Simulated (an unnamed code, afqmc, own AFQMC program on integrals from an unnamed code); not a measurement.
The cost of calculations on GeH4O

GeH4O has 6 atoms, and is taken here as neutral and with spin multiplicity 3, which need not be its ground state. A run at the AFQMC/CISD/cc-pVTZ level (129 basis functions) finished in afqmc, on one NVIDIA H100 GPU and 2 threads of an AMD EPYC 7R13 (Zen 3), building on an earlier run.

Neighbour distances: Ge–H 1.53 to 1.81 Å, O–H 1.10 Å. The geometry need not be a minimum. Single points, computed with the unnamed code. Settings: unrestricted.

Method   Basis                       Energy (hartree)  Correlation energy (hartree)  Wall time  Hardware                                           Notes
PBE      cc-pVTZ (129 functions)     −2154.13109       –                             26 s       1 thread, AMD EPYC 7R13 (Zen 3)
r²SCAN   cc-pVTZ (129 functions)     −2154.49145       –                             41 s       1 thread, AMD EPYC 7R13 (Zen 3)
B3LYP    cc-pVTZ (129 functions)     −2154.59062       –                             44 s       1 thread, AMD EPYC 7R13 (Zen 3)
PBE0     cc-pVTZ (129 functions)     −2154.18943       –                             20 s       1 thread, AMD EPYC 7R13 (Zen 3)
ωB97M-V  cc-pVTZ (129 functions)     −2154.37647       –                             72 s       1 thread, AMD EPYC 7R13 (Zen 3)
B2PLYP   cc-pVTZ (129 functions)     −2154.06514       –                             53 s       1 thread, AMD EPYC 7R13 (Zen 3)                    15 frozen orbitals
CCSD(T)  def2-TZVPP (135 functions)  −2152.83205       −0.37106                      7.0 s      1 × NVIDIA H100 + 1 thread, AMD EPYC 7R13 (Zen 3)  15 frozen orbitals
CCSD(T)  def2-QZVPP (266 functions)  −2152.90185       −0.39474                      16 s       1 × NVIDIA H100 + 1 thread, AMD EPYC 7R13 (Zen 3)  15 frozen orbitals

No ratio to PBE/cc-pVTZ is drawn for the higher levels, because of different hardware or settings or searches for a lower state.

The geometry is the same as above. Single point, run with afqmc (an in-house AFQMC program). Settings: cc-pVTZ (129 functions); unrestricted; 14 correlated electrons; integrals made beforehand. AFQMC/CISD (phaseless, with the CISD trial state; statistical error 0.21 millihartree) result: energy −2152.86851 hartree.

The AFQMC/CISD/cc-pVTZ run was launched with:
    afqmc ham --method phaseless --trial cisd --walkers 600 --populations 10 --least-time 60 --time-step 0.005 --steps-per-block 50 --equilibration-blocks 28 --max-blocks 4000 --target-error 0.00022 --factor-cut 1e-05 --start spin_pure --seed 2456 --release-times 0.24,0.51,0.99,1.62,2.4 --release-step 0.03 --release-every 3 --taylor-order 6

Times are wall-clock times, each measured once on a shared host, where other jobs can slow it. Other jobs may have used the GPU too. The unnamed code was a development build of December 2026, and later builds may differ in speed. Unless noted, its times include a search for a lower state from other starts. The results hold for the settings shown, and need not be converged.
